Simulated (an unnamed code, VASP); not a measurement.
# What r²SCAN cost for BaP2N4

The system is a crystal of composition BaP2N4. A relaxation of cell and atoms at the r²SCAN+rVV10 level (7 atoms, 6×8×4 k mesh) took 89 min in VASP, with 1 MPI rank on an AMD EPYC (Zen 5).

Starting cell: 7 atoms, space group P2/m, edges of 4.580, 2.862 and 6.518 Å, angles of 90°, 106.6° and 90°, 11.70 Å³ per atom. Relaxation of cell and atoms, computed with VASP 6.6.1. Settings: plane waves to 660 eV with PAW (Ba_sv, N, P); a 6×8×4 k mesh; no spin polarisation. r²SCAN+rVV10 took 89 min with 1 MPI rank on an AMD EPYC (Zen 5). Result: relaxed volume 11.89 Å³/atom, gap 0.27 eV.

The time of r²SCAN+rVV10 includes a first relaxation with PBE, which took 7.8 min.

Starting cell: 7 atoms, space group P1, edges of 4.587, 2.870 and 6.517 Å, angles of 89.1°, 106.9° and 90.5°, 11.73 Å³ per atom. Relaxation of cell and atoms, run with the unnamed code. Settings: plane waves to 420 eV with PAW; a 4×6×4 k mesh; no spin polarisation; PBEsol. Result: relaxed volume 11.70 Å³/atom, gap 0.78 eV.

Each step of the r²SCAN+rVV10 run was launched with `mpirun -np 1 vasp_std > vasp.out`.

Times are wall-clock times, each measured once on a shared host, where other jobs can slow it. The unnamed code was a development build of December 2026. Gaps are read on the k mesh, which can miss the band edges. Results belong to these settings; their convergence is not shown here.
